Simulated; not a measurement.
# InSi2H3OF2: results and run times by method

InSi2H3OF2 has 9 atoms, and is taken here as neutral and with spin multiplicity 1. A run at the CCSD(T)/def2-SVP level (119 basis functions) finished in 17 s, on 2 threads of an Intel Xeon Platinum 8375C (Ice Lake). Every run below took under a minute.

Neighbour distances include: In–O 2.08 Å, Si–Si 2.33 Å, Si–F 1.63 Å, Si–O 1.61 Å. Single points, computed with an electronic-structure code. Settings: core potential. Each one ran with 2 threads of an Intel Xeon Platinum 8375C (Ice Lake).

| Method | Basis | Energy (hartree) | Correlation energy (hartree) | HOMO–LUMO gap (eV) | Dipole (D) | Wall time | Notes |
| --- | --- | --- | --- | --- | --- | --- | --- |
| PBE0 | def2-SVPD (173 functions) | −1045.16886 | – | 5.73 | 4.47 | 6.9 s | also forces |
| MP2 | def2-TZVPP (269 functions) | −1044.20440 | −1.23852 | – | – | 8.1 s | 17 frozen orbitals |
| CCSD(T) | def2-SVP (119 functions) | −1043.25355 | −0.86608 | – | – | 17 s | 17 frozen orbitals |

No ratio to PBE0/def2-SVPD is drawn for MP2/def2-TZVPP or CCSD(T)/def2-SVP, since the runs differ in settings.

The CCSD(T)/def2-SVP run was launched with `dft run input.yaml --threads 2 --pin off --max-ram 4350MiB --events-out events.jsonl --progress --plain --runs-dir runs`.

Times are wall-clock times, each measured once on a shared host, where other jobs can slow it. The times of the program are those of a development build of December 2026. Unless noted, its times include a search for a lower state from other starts. The results hold for the settings shown, and need not be converged.
